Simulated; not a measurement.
# The cost of calculations on Ta4Si3

Ta4Si3 has 7 atoms, and is taken here as neutral and with spin multiplicity 3, which need not be its ground state. A run at the MP2/def2-TZVP level (271 basis functions) took 57 s, on 4 threads of an Arm Neoverse V2, building on an earlier run.

Neighbour distances: Ta–Ta 2.49 to 3.34 Å, Ta–Si 2.46 to 2.79 Å, Si–Si 2.33 Å. Single points, run with an electronic-structure code. Settings: def2-TZVP (271 functions); unrestricted; no search from other starts; core potential; started from an earlier run. Each one ran with 4 threads of an Arm Neoverse V2.

| Method | Energy (hartree) | Correlation energy (hartree) | Wall time | Notes |
| --- | --- | --- | --- | --- |
| PBE-D4 | −1096.26964 | – | 16 s |  |
| r²SCAN-D4 | −1096.55283 | – | 55 s |  |
| HSE06-D4 | −1096.08792 | – | 48 s |  |
| LC-ωPBE | −1096.08989 | – | 72 s |  |
| PBE0-D4 | −1096.10495 | – | 44 s |  |
| MP2 | −1093.97018 | −1.88654 | 57 s | 15 frozen orbitals |

No ratio to PBE-D4 is drawn for the higher levels, because of a start from an earlier run. ⟨S²⟩ of the unrestricted determinant reaches 4.69, against 2.00 for a pure spin state.

The MP2 run was launched with `dft run in.yaml --threads 4 --pin off --events-out ev --progress --plain --max-ram 4787MiB`.

Times are wall-clock times, each measured once on a host shared with other jobs, which makes it rough. The program was a development build of December 2026, and later builds may differ in speed. The results hold for the settings shown, and need not be converged.
